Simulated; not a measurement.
# Al6 at 8 levels of theory: results, times and hardware

Al6 has 6 atoms, and is taken here with a charge of +1 and with spin multiplicity 2. A run at the RPA@PBE/def2-TZVP level (222 basis functions) took 14 s, on 4 threads of an Arm Neoverse N1, building on an earlier run.

Neighbour distances: Al–Al 2.59 to 2.68 Å. Single points, computed with an electronic-structure code. Settings: unrestricted; no search from other starts. Hardware for each run: 4 threads of an Arm Neoverse N1.

| Method | Basis | Energy (hartree) | Correlation energy (hartree) | Wall time | Notes |
| --- | --- | --- | --- | --- | --- |
| PBE-D4 | def2-TZVP (222 functions) | −1453.58638 | – | 11 s | started from an earlier run |
| r²SCAN-D4 | def2-TZVP (222 functions) | −1454.19497 | – | 70 s | started from an earlier run |
| HF | 6-31G (78 functions) | −1451.05358 | – | 1.9 s |  |
| B3LYP-D4 | def2-TZVP (222 functions) | −1454.47247 | – | 23 s | started from an earlier run |
| PBE0-D4 | def2-TZVP (222 functions) | −1453.68969 | – | 30 s | started from an earlier run |
| ωB97M-V | def2-TZVP (222 functions) | −1454.24118 | – | 2.9 min | started from an earlier run |
| MP2 | def2-TZVP (222 functions) | −1451.61146 | −0.37632 | 15 s | 30 frozen orbitals; started from an earlier run |
| RPA@PBE | def2-TZVP (222 functions) | −1451.91375 | −0.75924 | 14 s | 30 frozen orbitals; started from an earlier run |

No ratio to PBE-D4/def2-TZVP is drawn for the higher levels, because of a start from an earlier run. ⟨S²⟩ of the unrestricted determinant reaches 2.49, against 0.75 for a pure spin state.

The RPA@PBE/def2-TZVP run was launched with `dft run in.yaml --threads 4 --pin off --events-out ev --progress --plain --max-ram 4787MiB`.

Times are wall-clock times, each measured once on a shared host, where other jobs can slow it. The program was a development build of December 2026, and later builds may differ in speed. The results hold for the settings shown, and need not be converged.
